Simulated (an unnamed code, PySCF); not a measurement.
# The cost of calculations on C4H4N2O2S

C4H4N2O2S (SMILES COC(=O)c1cnns1) has 13 atoms, and is taken here as neutral and with spin multiplicity 1.

Neighbour distances include: N–S 1.65 Å, C–S 1.72 Å, C–O 1.20 to 1.42 Å, N–N 1.26 Å. Single points, run with the unnamed code. Hardware for each run: 4 threads of an Arm Neoverse V1.

| Method | Basis | Energy (hartree) | Wall time | Notes |
| --- | --- | --- | --- | --- |
| r²SCAN-D4 | def2-SVP (150 functions) | −812.26153 | 2.2 s | no search from other starts |
| HF | STO-3G (53 functions) | −800.23058 | 0.24 s |  |

No ratio is drawn from the two times, since the runs differ in settings.

Neighbour distances include: N–S 1.65 Å, C–S 1.72 Å, C–O 1.20 to 1.42 Å, N–N 1.26 Å. NMR calculation with field gradients, computed with PySCF 2.14.0 (with in-house routines). Settings: pcSseg-1 (180 functions); density fitting; PBE0. Result: mean C shielding 54.4 ppm, mean H shielding 26.25 ppm, HOMO–LUMO gap 5.20 eV.

The r²SCAN-D4/def2-SVP run was launched with `dft run input.yaml --threads 4 --pin off --max-ram 7830MiB --events-out events.jsonl --progress --plain --runs-dir runs`.

Times are wall-clock times, each measured once on a host shared with other jobs, which makes it rough. The times of the unnamed code are those of a development build of December 2026. Unless noted, its times include a search for a lower state from other starts. The results hold for the settings shown, and need not be converged.
